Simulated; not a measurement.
# How long does B3LYP take for HfH4O3ClF?

HfH4O3ClF has 10 atoms, and is taken here as neutral and with spin multiplicity 1. A geometry optimisation at the B3LYP-D4/def2-SVP level (126 basis functions) finished in 40 s, on 4 threads of an Arm Neoverse V2. Every run below took under a minute.

Neighbour distances at the start: Hf–Cl 2.49 Å, Hf–F 1.92 Å, Hf–O 1.91 to 1.92 Å, O–H 0.96 to 0.99 Å. No bond of normal length joins HfH2O2ClF and H2O, which come within 2.57 Å. Geometry optimisation, run with an electronic-structure code. Settings: def2-SVP (126 functions); core potential. B3LYP-D4 took 40 s on 4 threads of an Arm Neoverse V2. Result: energy −836.11417 hartree, dipole 3.30 D.

Neighbour distances at the start: Hf–Cl 2.50 Å, Hf–F 1.92 Å, Hf–O 1.93 Å, O–H 0.97 to 0.99 Å. No bond of normal length joins HfH2O2ClF and H2O, which come within 2.57 Å. Geometry optimisation, run with an electronic-structure code. Settings: def2-SVP (126 functions); core potential. BLYP-D4 took 39 s on 4 threads of an Arm Neoverse V1. Result: energy −836.01128 hartree, dipole 4.43 D.

The B3LYP-D4 run was launched with `dft run input.yaml --threads 4 --pin off --max-ram 5120MiB --backend cpu --events-out ev --progress --plain --runs-dir out`.

Times are wall-clock times, each measured once on a shared host, where other jobs can slow it. The program was a development build of December 2026, and later builds may differ in speed. Unless noted, its times include a search for a lower state from other starts. Results belong to these settings; their convergence is not shown here.
